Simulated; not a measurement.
# Na3Ca3AlAs4: results and run times by method

The system is a periodic cell of composition Na3Ca3AlAs4. A run at the PBE0 level (22 atoms, 6×6×2 k mesh) finished in 13 min, on 6 threads of an AMD EPYC 7R43 (Zen 3).

Cell: 22 atoms, space group P6_3mc, edges of 9.389, 9.389 and 7.193 Å, angles of 90°, 90° and 120°, 24.96 Å³ per atom. Single points with forces, stress, DOS, Bader charges, populations and fields on a grid, run with an electronic-structure code. Settings: no spin polarisation. Each run used 6 threads of an AMD EPYC 7R43 (Zen 3).

| Method | Basis | k mesh | Gap (eV) | Pressure (GPa) | Largest force (eV/Å) | Wall time | Notes |
| --- | --- | --- | --- | --- | --- | --- | --- |
| r²SCAN | PAW (an earlier set), 500 eV | 6×6×4 | 1.33 | 0.0 | 0.009 | 4.9 min | also bands on a path |
| PBE0 | PAW (an earlier set), 420 eV | 6×6×2 | 2.23 | 0.2 | 0.044 | 13 min |  |

No ratio is drawn from the two times, since the runs differ in settings.

Starting cell: 22 atoms, space group P6_3mc, edges of 9.399, 9.399 and 7.210 Å, angles of 90°, 90° and 120°, 25.07 Å³ per atom. Relaxation of cell and atoms, run with an electronic-structure code. Settings: plane waves to 500 eV with PAW (an earlier set); a 6×6×4 k mesh; no spin polarisation. r²SCAN took 4.4 min on 6 threads of an AMD EPYC 7R43 (Zen 3). Result: relaxed volume 24.96 Å³/atom, gap 1.33 eV.

The PBE0 run was launched with `dft run input.yaml --threads 6 --pin off --max-ram 14336MiB --backend cpu --events-out ev --progress --plain --runs-dir out`.

Times are wall-clock times, each measured once on a shared host, where other jobs can slow it. The program was a development build of December 2026, and later builds may differ in speed. Gaps are read on the k mesh, which can miss the band edges. Results belong to these settings; their convergence is not shown here.
